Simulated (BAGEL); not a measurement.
# How long does B3LYP take for C5H2O?

C5H2O (SMILES C#CC#CC=O) has 8 atoms, and is taken here as neutral and with spin multiplicity 1. A run at the B3LYP/6-31G* level (88 basis functions) took 11 s in BAGEL, on 1 thread of an Intel Xeon at 2.6 GHz (Ice Lake). Every run below took under a minute.

Neighbour distances: C–O 1.20 Å, C–C 1.21 to 1.42 Å, C–H 1.05 to 1.11 Å. Single points, run with BAGEL 1.2.2. Settings: 6-31G* (88 functions); density fitting with qzvpp-jkfit. Each run used 1 thread of an Intel Xeon at 2.6 GHz (Ice Lake).
- HF: 2.1 s; energy −265.21472 hartree, HOMO–LUMO gap 11.71 eV, dipole 3.65 D
- B3LYP: 11 s; energy −266.79501 hartree, HOMO–LUMO gap 4.98 eV, dipole 3.35 D
- PBE0: 11 s; energy −266.47875 hartree, HOMO–LUMO gap 5.41 eV, dipole 3.35 D

No ratio to HF is drawn for B3LYP or PBE0, because of a very short run.

The B3LYP run was launched with `BAGEL_NUM_THREADS=1 BAGEL input.json > input.out`.

Times are wall-clock times, each measured once on a host shared with other jobs, which makes it rough. Results belong to these settings; their convergence is not shown here.
